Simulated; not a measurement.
# How long does CCSD(T) take for C2H6FInO?

C2H6FInO (SMILES C[CH2][In]([OH])[F]) has 11 atoms, and is taken here as neutral and with spin multiplicity 1. A run at the CCSD(T)/def2-TZVPP level (258 basis functions) finished in 5.6 min, on 4 threads of an Arm Neoverse V2.

Neighbour distances include: In–F 1.95 Å, In–O 1.98 Å, In–C 2.14 Å, C–C 1.52 Å. Single points, computed with an electronic-structure code. Settings: core potential. Each run used 4 threads of an Arm Neoverse V2.

| Method | Basis | Energy (hartree) | Correlation energy (hartree) | HOMO–LUMO gap (eV) | Dipole (D) | Wall time | Notes |
| --- | --- | --- | --- | --- | --- | --- | --- |
| LDA | def2-TZVPP (258 functions) | −442.93156 | – | 4.52 | – | 1.4 s |  |
| revPBE-D4 | def2-TZVPP (258 functions) | −445.17125 | – | 4.62 | – | 2.2 s |  |
| B97M-V | def2-TZVPP (258 functions) | −445.12545 | – | 4.93 | – | 11 s |  |
| r²SCAN-D4 | def2-TZVPP (258 functions) | −445.12880 | – | 5.10 | 5.18 | 5.5 s | also forces |
| HSE06-D4 | def2-TZVPP (258 functions) | −444.89817 | – | 5.98 | – | 3.6 s |  |
| LC-ωPBE | def2-TZVPP (258 functions) | −445.07055 | – | 11.58 | – | 2.8 s |  |
| PBE0-D4 | def2-TZVPP (258 functions) | −444.91229 | – | 6.75 | – | 3.2 s |  |
| B2PLYP | def2-TZVPP (258 functions) | −444.79408 | – | – | – | 6.5 s | 8 frozen orbitals |
| MP2 | def2-QZVPP (490 functions) | −444.30104 | −1.39710 | – | – | 24 s | 8 frozen orbitals |
| RPA@PBE | def2-TZVPP (258 functions) | −444.56258 | −1.74615 | – | – | 8.0 s | 8 frozen orbitals |
| CCSD(T) | def2-TZVPP (258 functions) | −444.08550 | −1.19594 | – | – | 5.6 min | 8 frozen orbitals |

On like hardware and at like settings, B2PLYP/def2-TZVPP took about 4.8 times as long as LDA/def2-TZVPP, RPA@PBE/def2-TZVPP about 5.9 times and CCSD(T)/def2-TZVPP about 250 times. No ratio to LDA/def2-TZVPP is drawn for r²SCAN-D4/def2-TZVPP or MP2/def2-QZVPP, since the runs differ in settings.

The CCSD(T)/def2-TZVPP run was launched with `dft run in.yaml --threads 4 --pin off --events-out ev --progress --plain --max-ram 10444MiB`.

Each time is the wall time of a single run on a shared host, where other jobs can slow it. The times of the program are those of a development build of December 2026. Unless noted, its times include a search for a lower state from other starts. Results belong to these settings; their convergence is not shown here.
